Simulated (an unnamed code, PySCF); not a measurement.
# How long does CCSD(T) take for C2H10B3N?

C2H10B3N (SMILES BN(B)B(C)C) has 16 atoms, and is taken here as neutral and with spin multiplicity 1. A run at the CCSD(T)/def2-SVP level (134 basis functions) needed 17 s in the unnamed code, on 4 threads of an Arm Neoverse V1.

Neighbour distances: B–N 1.44 to 1.48 Å, B–C 1.57 Å, C–H 1.10 to 1.11 Å, B–H 1.20 to 1.21 Å. Single points, computed with the unnamed code. Each run used 4 threads of an Arm Neoverse V1.

| Method | Basis | Energy (hartree) | Correlation energy (hartree) | Wall time | Notes |
| --- | --- | --- | --- | --- | --- |
| MP2 | def2-TZVPP (326 functions) | −211.09063 | −0.86170 | 6.0 s | 6 frozen orbitals |
| CCSD(T) | def2-SVP (134 functions) | −210.80286 | −0.80176 | 17 s | 6 frozen orbitals |

No cost ratio is given, since the runs differ in settings.

Another geometry was used too. Neighbour distances: B–N 1.43 to 1.48 Å, B–C 1.57 Å, C–H 1.10 to 1.11 Å, B–H 1.21 Å. NMR calculation, computed with PySCF 2.14.0 (with in-house routines). Settings: pcSseg-1 (152 functions); density fitting; continuum solvent, benzene; PBE0. Result: mean C shielding 170.2 ppm, mean H shielding 28.30 ppm, HOMO–LUMO gap 7.26 eV.

Another geometry was used too. Neighbour distances: B–N 1.41 to 1.47 Å, B–C 1.58 Å, C–H 1.09 Å, B–H 1.17 Å. Single point, run with the unnamed code. Settings: def2-SVP (134 functions); no search from other starts. r²SCAN-D4 took 1.6 s on 4 threads of an Arm Neoverse V1. Result: energy −211.30525 hartree.

The CCSD(T)/def2-SVP run was launched with `dft run input.yaml --threads 4 --pin off --max-ram 7830MiB --events-out events.jsonl --progress --plain --runs-dir runs`.

Each time is the wall time of a single run on a shared host, where other jobs can slow it. The unnamed code was a development build of December 2026, and later builds may differ in speed. Unless noted, its times include a search for a lower state from other starts. Results belong to these settings; their convergence is not shown here.
